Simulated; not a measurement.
# What PBE and r²SCAN cost for CaNi2Ge2

The system is a crystal of composition CaNi2Ge2. A relaxation of cell and atoms at the r²SCAN level (5 atoms, 14×14×14 k mesh) took 5.2 min, on 1 thread of an Arm Neoverse V2. Every run below took under ten minutes.

Starting cell: 5 atoms, space group I4/mmm, edges of 5.753 Å, angles of 138.8°, 138.8° and 59.8°, 16.39 Å³ per atom. Relaxations of cell and atoms, run with an electronic-structure code. Settings: a 14×14×14 k mesh; no spin polarisation. Each one ran with 1 thread of an Arm Neoverse V2.

| Method | Basis | Relaxed volume (Å³/atom) | Gap (eV) | Wall time |
| --- | --- | --- | --- | --- |
| PBE | PAW, 420 eV | 16.85 | none | 4.0 min |
| r²SCAN | PAW, 500 eV | 16.37 | none | 5.2 min |

No ratio is drawn from the two times, since the runs differ in settings.

The r²SCAN run was launched with `dft run input.yaml --threads 1 --pin off --max-ram 2560MiB --backend cpu --events-out ev --progress --plain --runs-dir out`.

Times are wall-clock times, each measured once on a host shared with other jobs, which makes it rough. The program was a development build of December 2026, and later builds may differ in speed. Results belong to these settings; their convergence is not shown here.
